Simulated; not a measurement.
What HF and r²SCAN cost for C2H4Li

C2H4Li (SMILES [CH2][Li-][CH2+]) has 7 atoms, and is taken here as neutral and with spin multiplicity 2. A run at the r²SCAN-D4/def2-SVP level (57 basis functions) took 3.6 s, on 2 threads of an Arm Neoverse V2. Every run below took under ten seconds.

Neighbour distances: Li–C 2.01 Å, C–H 1.09 Å. Single points, computed with an electronic-structure code. Settings: unrestricted. Hardware for each run: 2 threads of an Arm Neoverse V2.

Method     Basis                    Energy (hartree)  Wall time  Notes
r²SCAN-D4  def2-SVP (57 functions)  −85.79082         3.6 s      no search from other starts
HF         STO-3G (19 functions)    −84.23794         0.18 s

No ratio is drawn from the two times, since the runs differ in settings. ⟨S²⟩ of the unrestricted determinant reaches 1.18, against 0.75 for a pure spin state.

The r²SCAN-D4/def2-SVP run was launched with:
    dft run input.yaml --threads 2 --pin off --max-ram 4350MiB --events-out events.jsonl --progress --plain --runs-dir runs

Each time is the wall time of a single run on a host shared with other jobs, which makes it rough. The program was a development build of December 2026, and later builds may differ in speed. Unless noted, its times include a search for a lower state from other starts. The results hold for the settings shown, and need not be converged.
